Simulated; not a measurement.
# How long does CCSD(T) take for C8H7Cl?

C8H7Cl (SMILES C=C(Cl)c1ccccc1) has 16 atoms, and is taken here as neutral and with spin multiplicity 1. A run at the CCSD(T)/def2-SVP level (165 basis functions) needed 68 s, on 4 threads of an Arm Neoverse V1. Every run below took under five minutes.

Neighbour distances: C–Cl 1.75 Å, C–C 1.34 to 1.48 Å, C–H 1.09 Å. Single points, computed with an electronic-structure code. Hardware for each run: 4 threads of an Arm Neoverse V1.

| Method | Basis | Energy (hartree) | Correlation energy (hartree) | HOMO–LUMO gap (eV) | Dipole (D) | Wall time | Notes |
| --- | --- | --- | --- | --- | --- | --- | --- |
| PBE0 | def2-SVPD (243 functions) | −768.37827 | – | 5.54 | 1.72 | 10 s | also forces |
| MP2 | def2-TZVPP (388 functions) | −768.07306 | −1.45310 | – | – | 20 s | 13 frozen orbitals |
| CCSD(T) | def2-SVP (165 functions) | −767.41794 | −1.28961 | – | – | 68 s | 13 frozen orbitals |

No ratio to PBE0/def2-SVPD is drawn for MP2/def2-TZVPP or CCSD(T)/def2-SVP, since the runs differ in settings.

Another geometry was used too. Neighbour distances: C–Cl 1.74 Å, C–C 1.33 to 1.46 Å, C–H 1.07 to 1.08 Å. Single point, computed with an electronic-structure code. Settings: def2-SVP (165 functions); no search from other starts. r²SCAN-D4 took 3.3 s on 4 threads of an Arm Neoverse V1. Result: energy −768.66562 hartree.

The CCSD(T)/def2-SVP run was launched with `dft run input.yaml --threads 4 --pin off --max-ram 7830MiB --events-out events.jsonl --progress --plain --runs-dir runs`.

Times are wall-clock times, each measured once on a host shared with other jobs, which makes it rough. The program was a development build of December 2026, and later builds may differ in speed. Unless noted, its times include a search for a lower state from other starts. Results belong to these settings; their convergence is not shown here.
